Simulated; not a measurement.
# How long does r²SCAN take for Ta2SiO3?

The system is a periodic cell of composition Ta2SiO3. A run at the r²SCAN level (12 atoms, 6×6×6 k mesh) took 82 s, on 1 thread of an Intel Xeon Platinum 8488C (Sapphire Rapids).

Cell: 12 atoms, space group P-1, edges of 5.015, 5.059 and 6.782 Å, angles of 90.4°, 90.8° and 91.4°, 14.33 Å³ per atom. Single points with forces and stress, computed with an electronic-structure code. Settings: no spin polarisation. Each run used 1 thread of an Intel Xeon Platinum 8488C (Sapphire Rapids).

| Method | Basis | k mesh | Gap (eV) | Pressure (GPa) | Largest force (eV/Å) | Wall time |
| --- | --- | --- | --- | --- | --- | --- |
| PBE | PAW, 420 eV | 4×4×4 | none | 0.0 | 0.045 | 13 s |
| r²SCAN | PAW, 500 eV | 6×6×6 | none | −4.1 | 0.246 | 82 s |

No ratio is drawn from the two times, since the runs differ in settings.

The r²SCAN run was launched with `dft run input.yaml --threads 1 --pin off --max-ram 2560MiB --backend cpu --events-out ev --progress --plain --runs-dir out`.

Each time is the wall time of a single run on a shared host, where other jobs can slow it. The program was a development build of December 2026, and later builds may differ in speed. The results hold for the settings shown, and need not be converged.
